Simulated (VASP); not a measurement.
# What PBE and HSE06 cost for FeSi15C16H

The system is a supercell of composition FeSi15C16H with a charge of −1 per cell. A run at the HSE06 level (33 atoms, 1×1×1 shifted k mesh) needed 4.6 min in VASP, with 1 MPI rank on an Intel Xeon Platinum 8488C (Sapphire Rapids). Every run below took under five minutes.

Cell: 33 atoms, edges of 6.188, 6.188 and 10.129 Å, angles of 90°, 90° and 120°, 10.18 Å³ per atom. Single points with forces and stress, computed with VASP 6.6.1. Settings: no spin polarisation.

| Method | Basis | k mesh | Largest force (eV/Å) | Wall time | Hardware | Notes |
| --- | --- | --- | --- | --- | --- | --- |
| PBE | PAW (C, Fe, H, Si), 520 eV | 1×1×1 | 3.141 | 76 s | 1 MPI rank, AMD EPYC (Zen 5) |  |
| r²SCAN | PAW (C, Fe, H, Si), 580 eV | 1×1×1 shifted | 0.479 | 3.9 min | 1 MPI rank, Intel Xeon Platinum 8488C (Sapphire Rapids) | symmetry off; also fields on a grid |
| HSE06 | PAW (C, Fe, H, Si), 520 eV | 1×1×1 shifted | 0.872 | 4.6 min | 1 MPI rank, Intel Xeon Platinum 8488C (Sapphire Rapids) | PRECFOCK = Fast; symmetry off |

No ratio to PBE is drawn for r²SCAN or HSE06, since the runs differ in hardware and settings. The times of r²SCAN and HSE06 include a first step with PBE, which took 84 s and 78 s.

Each step of the HSE06 run was launched with `mpirun -np 1 vasp_std > vasp.out`.

Each time is the wall time of a single run on a shared host, where other jobs can slow it. The 1×1×1 mesh is coarse, and a denser one would cost more. The results hold for the settings shown, and need not be converged.
